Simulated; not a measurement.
# BAsH at 10 levels of theory: results, times and hardware

BAsH has 3 atoms, and is taken here as neutral and with spin multiplicity 2. A run at the CCSD(T)/def2-QZVPP level (176 basis functions) took 55 min, on 1 thread of an Arm Neoverse V1.

Neighbour distances: B–As 2.04 Å, B–H 1.20 Å. Single points, computed with an electronic-structure code. Settings: def2-QZVPP (176 functions). Each run used 1 thread of an Arm Neoverse V1.

| Method | Energy (hartree) | Correlation energy (hartree) | Wall time | Notes |
| --- | --- | --- | --- | --- |
| BLYP | −2261.31216 | – | 33 s | unrestricted |
| PBE | −2260.88769 | – | 29 s | unrestricted |
| B97M-V | −2260.85586 | – | 2.6 min | unrestricted |
| r²SCAN | −2261.23496 | – | 87 s | unrestricted |
| HF | −2259.44108 | – | 44 s | unrestricted |
| B3LYP | −2261.31172 | – | 40 s | unrestricted |
| PBE0 | −2260.95078 | – | 65 s | unrestricted |
| ωB97M-V | −2261.11662 | – | 1.7 min | unrestricted |
| B2PLYP | −2260.82106 | – | 1.8 min | 15 frozen orbitals; unrestricted |
| CCSD(T) | −2259.66704 | −0.26434 | 55 min | 15 frozen orbitals; restricted open-shell |

No ratio to PBE is drawn for the higher levels, because of different settings or searches for a lower state. ⟨S²⟩ of the unrestricted determinant reaches 1.59, against 0.75 for a pure spin state.

The CCSD(T) run was launched with `dft run in.yaml --threads 1 --pin off --events-out ev --progress --plain --max-ram 2393MiB`.

Times are wall-clock times, each measured once on a host shared with other jobs, which makes it rough. The program was a development build of December 2026, and later builds may differ in speed. Unless noted, its times include a search for a lower state from other starts. The results hold for the settings shown, and need not be converged.
